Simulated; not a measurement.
# What BLYP and CCSD(T) cost for C2H8AlClSi

C2H8AlClSi (SMILES [AlH2][CH2][SiH2]CCl) has 13 atoms, and is taken here as neutral and with spin multiplicity 1. A run at the CCSD(T)/def2-TZVPP level (300 basis functions) needed 9.6 min, on 4 threads of an AMD EPYC 7571. Every run below took under ten minutes.

Neighbour distances include: C–Cl 1.79 Å, Si–C 1.86 to 1.89 Å, Al–C 1.95 Å, Si–H 1.49 Å. Single points, computed with an electronic-structure code. Each run used 4 threads of an AMD EPYC 7571.

| Method | Basis | Energy (hartree) | Correlation energy (hartree) | HOMO–LUMO gap (eV) | Dipole (D) | Wall time | Notes |
| --- | --- | --- | --- | --- | --- | --- | --- |
| BLYP-D4 | def2-TZVPP (300 functions) | −1073.16858 | – | 4.31 | – | 7.5 s |  |
| revPBE-D4 | def2-TZVPP (300 functions) | −1073.01011 | – | 4.40 | – | 7.0 s |  |
| B97M-V | def2-TZVPP (300 functions) | −1072.96333 | – | 4.82 | – | 28 s |  |
| r²SCAN-D4 | def2-TZVPP (300 functions) | −1073.07105 | – | 4.92 | 1.44 | 16 s | also forces |
| HSE06-D4 | def2-TZVPP (300 functions) | −1072.69713 | – | 5.60 | – | 12 s |  |
| LC-ωPBE | def2-TZVPP (300 functions) | −1072.85900 | – | 11.10 | – | 9.0 s |  |
| PBE0-D4 | def2-TZVPP (300 functions) | −1072.72367 | – | 6.37 | – | 12 s |  |
| PBE-QIDH | def2-TZVPP (300 functions) | −1072.44865 | – | – | – | 19 s | 17 frozen orbitals |
| MP2 | def2-QZVPP (564 functions) | −1071.64214 | −0.80443 | – | – | 83 s | 17 frozen orbitals |
| RPA@PBE | def2-TZVPP (300 functions) | −1072.06932 | −1.32620 | – | – | 18 s | 17 frozen orbitals |
| CCSD(T) | def2-TZVPP (300 functions) | −1071.65431 | −0.84938 | – | – | 9.6 min | 17 frozen orbitals |

At the same numerical settings on the same kind of machine, PBE-QIDH/def2-TZVPP took about 2.5 times as long as BLYP-D4/def2-TZVPP, RPA@PBE/def2-TZVPP about 2.3 times and CCSD(T)/def2-TZVPP about 76 times. No ratio to BLYP-D4/def2-TZVPP is drawn for r²SCAN-D4/def2-TZVPP or MP2/def2-QZVPP, since the runs differ in settings.

The CCSD(T)/def2-TZVPP run was launched with `dft run in.yaml --threads 4 --pin off --events-out ev --progress --plain --max-ram 10444MiB`.

Each time is the wall time of a single run on a shared host, where other jobs can slow it. The program was a development build of December 2026, and later builds may differ in speed. Unless noted, its times include a search for a lower state from other starts. The results hold for the settings shown, and need not be converged.
